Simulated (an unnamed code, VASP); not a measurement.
# How long does r²SCAN take for LaFeSi2?

The system is a crystal of composition LaFeSi2. A run at the r²SCAN level (8 atoms, 7×7×7 k mesh) finished in 40 min in VASP, with 1 MPI rank on an AMD EPYC (Zen 5).

Starting cell: 8 atoms, space group Cmcm, edges of 8.837, 8.837 and 4.055 Å, angles of 90°, 90° and 152.7°, 18.18 Å³ per atom. Relaxations of cell and atoms, computed with the unnamed code. Further output: fields on a grid. Settings: plane waves to 420 eV with PAW; an 8×8×8 k mesh; no spin polarisation. Each run used 8 threads of an Arm Neoverse V1.

| Method | Relaxed volume (Å³/atom) | Gap (eV) |
| --- | --- | --- |
| PBE | 18.11 | none |
| PBEsol | 17.51 | none |

Another cell: 8 atoms, space group Cmcm, edges of 4.088, 8.724 and 4.012 Å, angles of 90°, 90° and 76.4°, 17.38 Å³ per atom. Single point with forces and stress, computed with VASP 6.6.1. Settings: plane waves to 660 eV with PAW (Fe, La, Si); a 7×7×7 k mesh; no spin polarisation. r²SCAN took 40 min with 1 MPI rank on an AMD EPYC (Zen 5). Result: no gap, pressure 2.7 GPa, largest force 1.703 eV/Å.

The forces show that the atoms are well away from equilibrium. The time of r²SCAN includes a first step with PBE, which took 9.9 min.

Each step of the r²SCAN run was launched with `mpirun -np 1 vasp_std > vasp.out`.

Times are wall-clock times, each measured once on a shared host, where other jobs can slow it. The unnamed code was a development build of December 2026. Results belong to these settings; their convergence is not shown here.
